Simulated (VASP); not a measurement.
# The cost of calculations on Cs2YInF6

The system is a crystal of composition Cs2YInF6. A run at the r²SCAN level (10 atoms, 3×3×3 k mesh) needed 4.5 min in VASP, with 1 MPI rank on an Intel Xeon Platinum 8375C (Ice Lake).

Starting cell: 10 atoms, space group Fm-3m, edges of 6.897 Å, angles of 60°, 23.19 Å³ per atom. Relaxation of cell and atoms, run with VASP 6.6.1. Settings: plane waves to 600 eV with PAW (Cs_sv, F, In_d, Y_sv); a 5×5×5 k mesh; no spin polarisation. PBEsol took 10 min with 1 MPI rank on an Intel Xeon 6975P-C (Granite Rapids). Result: relaxed volume 21.52 Å³/atom, gap 3.74 eV.

Another cell: 10 atoms, space group Fm-3m, edges of 6.774 Å, angles of 60°, 21.98 Å³ per atom. Single point with forces, stress and fields on a grid, computed with VASP 6.6.1. Settings: plane waves to 660 eV with PAW (Cs_sv, F, In_d, Y_sv); a 3×3×3 k mesh; no spin polarisation. r²SCAN took 4.5 min with 1 MPI rank on an Intel Xeon Platinum 8375C (Ice Lake). Result: gap 4.29 eV, pressure −0.1 GPa, largest force 0.035 eV/Å.

The time of r²SCAN includes a first step with PBE, which took 73 s.

Each step of the r²SCAN run was launched with `mpirun -np 1 vasp_std > vasp.out`.

Each time is the wall time of a single run on a shared host, where other jobs can slow it. Gaps are read on the k mesh, which can miss the band edges. The results hold for the settings shown, and need not be converged.
